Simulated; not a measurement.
# What HF and r²SCAN cost for GeSi2H5F2

GeSi2H5F2 (SMILES F[SiH+][GeH2][SiH2]F) has 10 atoms, and is taken here with a charge of +1 and with spin multiplicity 1. A run at the r²SCAN-D4/def2-SVP level (121 basis functions) needed 2.9 s, on 2 threads of an Arm Neoverse V2. Every run below took under ten seconds.

Neighbour distances: Ge–Si 2.39 to 2.44 Å, Si–F 1.59 to 1.61 Å, Ge–H 1.51 to 1.52 Å, Si–H 1.45 to 1.46 Å. Single points, run with an electronic-structure code. Each one ran with 2 threads of an Arm Neoverse V2.

| Method | Basis | Energy (hartree) | HOMO–LUMO gap (eV) | Wall time | Notes |
| --- | --- | --- | --- | --- | --- |
| r²SCAN-D4 | def2-SVP (121 functions) | −2857.71957 | 3.37 | 2.9 s | no search from other starts |
| HF | STO-3G (51 functions) | −2821.82133 | – | 0.30 s |  |

No ratio is drawn from the two times, since the runs differ in settings.

The r²SCAN-D4/def2-SVP run was launched with `dft run input.yaml --threads 2 --pin off --max-ram 4350MiB --events-out events.jsonl --progress --plain --runs-dir runs`.

Each time is the wall time of a single run on a host shared with other jobs, which makes it rough. The times of the program are those of a development build of December 2026. Unless noted, its times include a search for a lower state from other starts. The results hold for the settings shown, and need not be converged.
